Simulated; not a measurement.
# How long does PBE0 take for C8H14O6Si?

C8H14O6Si has 29 atoms, and is taken here with a charge of +1 and with spin multiplicity 2. A run at the PBE0-D4/def2-SVP level (284 basis functions) needed 22 s, on 4 threads of an Arm Neoverse V1, building on an earlier run. Every run below took under a minute.

Neighbour distances include: Si–O 1.71 to 1.72 Å, Si–C 1.85 Å, C–O 1.23 to 1.35 Å, C–C 1.49 to 1.54 Å. Single points, run with an electronic-structure code. Settings: def2-SVP (284 functions); unrestricted; no search from other starts; started from an earlier run. Hardware for each run: 4 threads of an Arm Neoverse V1.
- PBE-D4: 12 s; energy −1052.35875 hartree
- PBE0-D4: 22 s; energy −1052.37832 hartree

No cost ratio is given, because of a start from an earlier run.

The PBE0-D4 run was launched with `dft run in.yaml --threads 4 --pin off --events-out ev --progress --plain --max-ram 6963MiB`.

Each time is the wall time of a single run on a shared host, where other jobs can slow it. The times of the program are those of a development build of December 2026. The results hold for the settings shown, and need not be converged.
